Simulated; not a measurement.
# CH3AlN: results and run times by method

CH3AlN has 6 atoms, and is taken here as neutral and with spin multiplicity 2. A run at the CCSD(T)/def2-TZVPP level (146 basis functions) finished in 40 s, on 2 threads of an Arm Neoverse V2.

Neighbour distances: Al–C 1.83 Å, C–N 1.28 Å, Al–H 1.59 Å, N–H 1.02 Å. Single points, run with an electronic-structure code. Settings: def2-TZVPP (146 functions); unrestricted. Each run used 2 threads of an Arm Neoverse V2.

| Method | Energy (hartree) | Correlation energy (hartree) | Wall time | Notes |
| --- | --- | --- | --- | --- |
| PBE-D4 | −336.76609 | – | 2.7 s |  |
| r²SCAN-D4 | −336.93360 | – | 6.5 s |  |
| B3LYP-D4 | −337.04607 | – | 3.5 s |  |
| PBE0-D4 | −336.78782 | – | 3.8 s |  |
| ωB97M-V | −336.95099 | – | 9.0 s |  |
| CCSD(T) | −336.37569 | −0.45917 | 40 s | 7 frozen orbitals |

No ratio to PBE-D4 is drawn for the higher levels, because of different settings or searches for a lower state. ⟨S²⟩ of the unrestricted determinant reaches 1.00, against 0.75 for a pure spin state. The T1 diagnostic reaches 0.051, so coupled cluster is less dependable here than usual.

The CCSD(T) run was launched with `dft run in.yaml --threads 2 --pin off --events-out ev --progress --plain --max-ram 4352MiB`.

Each time is the wall time of a single run on a host shared with other jobs, which makes it rough. The times of the program are those of a development build of December 2026. Unless noted, its times include a search for a lower state from other starts. Results belong to these settings; their convergence is not shown here.
